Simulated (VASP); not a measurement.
# DyC at 2 levels of theory: results, times and hardware

The system is a crystal of composition DyC. A run at the r²SCAN level (2 atoms, 12×12×12 k mesh) needed 14 min in VASP, with 1 MPI rank on an AMD EPYC (Zen 5).

Cell: 2 atoms, space group Pm-3m, edges of 3.066 Å, angles of 90°, 14.41 Å³ per atom. Single points, run with VASP 6.6.1. Settings: a 12×12×12 k mesh. Hardware for each run: 1 MPI rank on an AMD EPYC (Zen 5).

| Method | Basis | Gap (eV) | Pressure (GPa) | Net moment (μB) | Wall time | Notes |
| --- | --- | --- | --- | --- | --- | --- |
| PBE | PAW (C, Dy), 600 eV | none | −5.6 | – | 86 s | no spin polarisation |
| r²SCAN | PAW (C, Dy), 800 eV | none | 0.1 | 4.65 | 14 min | spin-polarised; also populations |

No cost ratio is given, since the runs differ in settings. The time of r²SCAN includes a first step with PBE, which took 4.2 min.

Each step of the r²SCAN run was launched with `mpirun -np 1 vasp_std > vasp.out`.

Each time is the wall time of a single run on a host shared with other jobs, which makes it rough. Some runs may not have reached the lowest state. Results belong to these settings; their convergence is not shown here.
